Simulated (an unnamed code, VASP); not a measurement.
# Timings for GaN: PBE, G₀W₀+BSE@PBE and more

The system is a crystal of composition GaN. A run at the G₀W₀+BSE@PBE level (2 atoms, 3×3×4 k mesh) took 8.3 min in VASP, with 1 MPI rank on an AMD EPYC 9R45 (Zen 5).

Cell: 2 atoms, space group P6/mmm, edges of 5.230, 5.230 and 3.390 Å, angles of 90°, 90° and 120°, 40.16 Å³ per atom. Single points, run with VASP 6.6.1. Settings: no spin polarisation.

| Method | Basis | k mesh | Gap (eV) | Lowest direct exciton (eV) | Pressure (GPa) | Wall time | Hardware | Notes |
| --- | --- | --- | --- | --- | --- | --- | --- | --- |
| PBE | PAW (Ga_d, N), 520 eV | 4×4×5 | 1.40 | – | −0.3 | 8.4 s | 1 MPI rank, Intel Xeon 6975P-C (Granite Rapids) | also forces and stress |
| HF | PAW (Ga_d, N), 520 eV | 3×3×4 | 8.62 | – | −0.8 | 7.5 min | 1 MPI rank, Intel Xeon Platinum 8559C (Emerald Rapids) | also forces and stress |
| B3LYP | PAW (Ga_d, N), 520 eV | 3×3×4 | 2.65 | – | −0.1 | 2.9 min | 1 MPI rank, Intel Xeon 6975P-C (Granite Rapids) | also forces, stress and fields on a grid |
| HSE06 | PAW (Ga_d, N), 520 eV | 3×3×4 | 2.35 | – | −1.3 | 2.9 min | 1 MPI rank, Intel Xeon 6975P-C (Granite Rapids) | also forces and stress |
| PBE0 | PAW (Ga_d, N), 520 eV | 3×3×4 | 3.12 | – | −1.3 | 3.8 min | 1 MPI rank, Intel Xeon Platinum 8375C (Ice Lake) | also forces and stress |
| G₀W₀@PBE | PAW (Ga_d_GW, N_GW), 500 eV | 3×3×4 | 3.41 | – | – | 13 min | 1 MPI rank, Intel Xeon Platinum 8375C (Ice Lake) | 344 bands; screening to 150 eV; PRECFOCK = Fast |
| G₀W₀+BSE@PBE | PAW (Ga_d_GW, N_GW), 450 eV | 3×3×4 | 3.41 | 3.26 | – | 8.3 min | 1 MPI rank, AMD EPYC 9R45 (Zen 5) | 505 bands; screening to 150 eV; BSE over 3 filled and 6 empty bands; PRECFOCK = Fast in GW |

No ratio to PBE is drawn for the higher levels, since the runs differ in hardware or settings. The 3.41 eV of G₀W₀@PBE is a quasiparticle gap; its starting point has 1.15 eV. The exciton of G₀W₀+BSE@PBE is to be compared with that run's direct quasiparticle gap of 5.20 eV. The times of HF, B3LYP, HSE06 and PBE0 include a first step with PBE, which took 8.4 s, 6.8 s, 6.5 s and 9.3 s. Of the 8.3 min for G₀W₀+BSE@PBE, the GW step itself took 6.6 min and the BSE step took 8.1 s.

The cell is the same as above. Single points with forces, stress and fields on a grid, computed with the unnamed code. Settings: no spin polarisation.

| Method | Basis | k mesh | Gap (eV) | Pressure (GPa) | Hardware | Notes |
| --- | --- | --- | --- | --- | --- | --- |
| PBE | PAW, 420 eV | 6×6×8 | 1.17 | 0.0 | 1 thread, Intel Xeon at 2.3 GHz |  |
| r²SCAN | PAW, 500 eV | 6×6×8 | 1.48 | −1.2 | 2 threads, Intel Xeon at 2.5 GHz (Skylake/Cascade Lake) | also bands on a path and band characters |
| HF | PAW, 420 eV | 3×3×4 | 8.54 | −0.7 | 1 × NVIDIA H100 + 2 threads, AMD EPYC 7R13 (Zen 3) | also bands on a path |
| B3LYP | PAW, 420 eV | 3×3×4 | 2.63 | −0.4 | 1 × NVIDIA H100 + 2 threads, AMD EPYC 7R13 (Zen 3) | also bands on a path |

No ratio to PBE is drawn for r²SCAN or B3LYP, since the runs differ in hardware and settings.

The starting cell is the same as above. Relaxations of cell and atoms, computed with the unnamed code. Settings: plane waves to 420 eV with PAW; no spin polarisation.

| Method | k mesh | Relaxed volume (Å³/atom) | Gap (eV) | Hardware |
| --- | --- | --- | --- | --- |
| PBE-D4 | 6×6×8 | 23.24 | none | 2 threads, Intel Xeon at 2.5 GHz (Skylake/Cascade Lake) |
| HSE06 | 3×3×4 | 41.39 | 2.50 | 1 × NVIDIA H100 + 2 threads, AMD EPYC 7R13 (Zen 3) |

Each step of the G₀W₀+BSE@PBE run was launched with `mpirun -np 1 vasp_std > vasp.out`.

Each time is the wall time of a single run on a host shared with other jobs, which makes it rough. The unnamed code was a development build of December 2026. Gaps are read on the k mesh, which can miss the band edges. Results belong to these settings; their convergence is not shown here.
